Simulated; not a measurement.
# How long does CCSD(T) take for C2H8AlBrGe?

C2H8AlBrGe (SMILES [CH3][Al]([Br])[CH2][GeH3]) has 13 atoms, and is taken here as neutral and with spin multiplicity 1. A run at the CCSD(T)/def2-SVP level (150 basis functions) needed 1.7 min, on 2 threads of an Intel Xeon at 2.5 GHz (Skylake/Cascade Lake). Every run below took under five minutes.

Neighbour distances include: Al–Br 2.28 Å, Ge–C 1.96 Å, Al–C 1.94 Å, Ge–H 1.54 Å. Single points, computed with an electronic-structure code. Each run used 2 threads of an Intel Xeon at 2.5 GHz (Skylake/Cascade Lake).

| Method | Basis | Energy (hartree) | Correlation energy (hartree) | Wall time | Notes |
| --- | --- | --- | --- | --- | --- |
| MP2 | def2-TZVPP (312 functions) | −4971.19097 | −0.97041 | 43 s | 25 frozen orbitals |
| CCSD(T) | def2-SVP (150 functions) | −4970.35490 | −0.88572 | 1.7 min | 25 frozen orbitals |

No ratio is drawn from the two times, since the runs differ in settings.

Another geometry was used too. Neighbour distances include: Al–Br 2.27 Å, Ge–C 1.97 Å, Al–C 1.98 to 1.99 Å, Ge–H 1.50 Å. Single point, computed with an electronic-structure code. Settings: def2-SVP (150 functions); no search from other starts. r²SCAN-D4 took 6.6 s on 2 threads of an Intel Xeon at 2.5 GHz (Skylake/Cascade Lake). Result: energy −4973.89558 hartree, HOMO–LUMO gap 5.33 eV.

The CCSD(T)/def2-SVP run was launched with `dft run input.yaml --threads 2 --pin off --max-ram 5220MiB --events-out events.jsonl --progress --plain --runs-dir runs`.

Times are wall-clock times, each measured once on a host shared with other jobs, which makes it rough. The program was a development build of December 2026, and later builds may differ in speed. Unless noted, its times include a search for a lower state from other starts. Results belong to these settings; their convergence is not shown here.
